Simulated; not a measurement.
# What r²SCAN and PBE0 cost for Si2H5O2Br

Si2H5O2Br (SMILES O[SiH](Br)O[SiH3]) has 10 atoms, and is taken here as neutral and with spin multiplicity 3, which need not be its ground state. A run at the PBE0/def2-SVPD level (175 basis functions) needed 4.1 min, on 2 threads of an AMD EPYC (Zen 3). Every run below took under five minutes.

Neighbour distances: Si–Br 2.23 Å, Si–O 1.64 to 1.66 Å, Si–H 1.47 to 1.49 Å, O–H 0.96 Å. Single point, run with an electronic-structure code. Settings: def2-SVPD (175 functions); unrestricted. PBE0 took 4.1 min on 2 threads of an AMD EPYC (Zen 3). Result: energy −3305.20983 hartree.

Another geometry was used too. Neighbour distances: Si–Br 2.20 Å, Si–O 1.61 to 1.63 Å, Si–H 1.44 to 1.46 Å, O–H 0.95 Å. Single point, computed with an electronic-structure code. Settings: def2-SVP (121 functions); unrestricted; no search from other starts. r²SCAN-D4 took 20 s on 2 threads of an AMD EPYC (Zen 3). Result: energy −3305.75455 hartree.

The PBE0/def2-SVPD run was launched with `dft run input.yaml --threads 2 --pin off --max-ram 4350MiB --events-out events.jsonl --progress --plain --runs-dir runs`.

Each time is the wall time of a single run on a host shared with other jobs, which makes it rough. The times of the program are those of a development build of December 2026. Unless noted, its times include a search for a lower state from other starts. The results hold for the settings shown, and need not be converged.
